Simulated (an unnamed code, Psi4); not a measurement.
# Timings for CH6B2O: PBE0 and MP2

CH6B2O has 10 atoms, and is taken here with a charge of −1 and with spin multiplicity 2. A run at the MP2/def2-SVPD level (131 basis functions) took 2.9 s in Psi4, on 1 thread of an AMD EPYC 9R45 (Zen 5).

Neighbour distances include: B–O 1.37 Å, B–C 1.58 Å, B–B 1.68 Å, O–H 0.96 Å. Single point with forces, run with the unnamed code. Settings: ANO-RCC-VTZP (204 functions); unrestricted; density fitting; PBE0. Result: energy −166.60572 hartree.

Another geometry was used too. Neighbour distances include: B–O 1.38 Å, B–C 1.58 Å, B–B 1.71 Å, O–H 0.96 Å. Single point, run with Psi4 1.11. Settings: def2-SVPD (131 functions); unrestricted; density fitting; density fitting for correlation. MP2 (4 frozen orbitals) took 2.9 s on 1 thread of an AMD EPYC 9R45 (Zen 5). Result: energy −166.01067 hartree, correlation energy −0.54171 hartree.

The MP2/def2-SVPD run was launched with `psi4 -n 1 ch6b2o.in ch6b2o.out`.

Times are wall-clock times, each measured once on a host shared with other jobs, which makes it rough. The results hold for the settings shown, and need not be converged.
